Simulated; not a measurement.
# SiHO2 at 5 levels of theory: results, times and hardware

SiHO2 has 4 atoms, and is taken here as neutral and with spin multiplicity 2. A run at the B3LYP-D4/def2-TZVPP level (118 basis functions) took 3.2 s, on 2 threads of an Arm Neoverse V2.

Neighbour distances: Si–O 1.68 Å, O–O 1.30 Å, Si–H 1.52 Å. Single points, computed with an electronic-structure code. Settings: def2-TZVPP (118 functions); unrestricted. Each one ran with 2 threads of an Arm Neoverse V2.

| Method | Energy (hartree) | Wall time |
| --- | --- | --- |
| PBE-D4 | −440.16215 | 3.5 s |
| r²SCAN-D4 | −440.34873 | 11 s |
| B3LYP-D4 | −440.47291 | 3.2 s |
| PBE0-D4 | −440.16503 | 3.8 s |
| ωB97M-V | −440.38646 | 14 s |

No ratio to PBE-D4 is drawn for the higher levels, because of searches for a lower state.

The B3LYP-D4 run was launched with `dft run in.yaml --threads 2 --pin off --events-out ev --progress --plain --max-ram 4352MiB`.

Each time is the wall time of a single run on a shared host, where other jobs can slow it. The program was a development build of December 2026, and later builds may differ in speed. Unless noted, its times include a search for a lower state from other starts. The results hold for the settings shown, and need not be converged.
